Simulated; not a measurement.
Ga12BO18: results and run times by method

The system is a supercell of composition Ga12BO18 with a charge of +1 per cell. A run at the HSE06 level (31 atoms, 1×1×1 shifted k mesh) took 54 s, on 8 threads of an Arm Neoverse N1. Every run below took under a minute.

Cell: 31 atoms, edges of 9.250, 5.877 and 6.416 Å, angles of 103.3°, 103.9° and 90°, 10.61 Å³ per atom. Single points with forces, computed with an electronic-structure code. Settings: no spin polarisation.

Method  Basis                         k mesh         Gap (eV)  Largest force (eV/Å)  Wall time  Hardware
LDA     PAW (an earlier set), 420 eV  1×1×1 shifted  1.74      0.501                 3.9 s      8 threads, Arm Neoverse N1
PBE     PAW (an earlier set), 420 eV  2×2×2 shifted  1.52      0.476                 11 s       8 threads, Arm Neoverse N1
r²SCAN  PAW (an earlier set), 500 eV  1×1×1 shifted  2.17      0.255                 7.2 s      8 threads, Arm Neoverse N1
HSE06   PAW (an earlier set), 420 eV  1×1×1 shifted  3.03      0.342                 54 s       8 threads, Arm Neoverse N1
HSE06   PAW (an earlier set), 420 eV  1×1×1 shifted  3.03      0.342                 13 s       1 × NVIDIA H100 + 2 threads, AMD EPYC 7R13 (Zen 3)

On like hardware and at like settings, HSE06 (CPU) took about 14 times as long as LDA. No ratio to LDA is drawn for r²SCAN or HSE06 (GPU), since the runs differ in hardware or settings. The gap is 1.29 eV wider with HSE06 (CPU) than with LDA. At one k point in this cell, the results of HSE06 (CPU) and HSE06 (GPU) may be off.

The HSE06 (CPU) run was launched with:
    dft run input.yaml --threads 8 --pin off --max-ram 18841MiB --backend cpu --events-out ev --progress --plain --runs-dir out

Times are wall-clock times, each measured once on a host shared with other jobs, which makes it rough. Other jobs may have used the GPU too. The program was a development build of December 2026, and later builds may differ in speed. Gaps lie between the cell's highest filled and lowest empty level on the k mesh. The 1×1×1 mesh is coarse, and a denser one would cost more. Results belong to these settings; their convergence is not shown here.
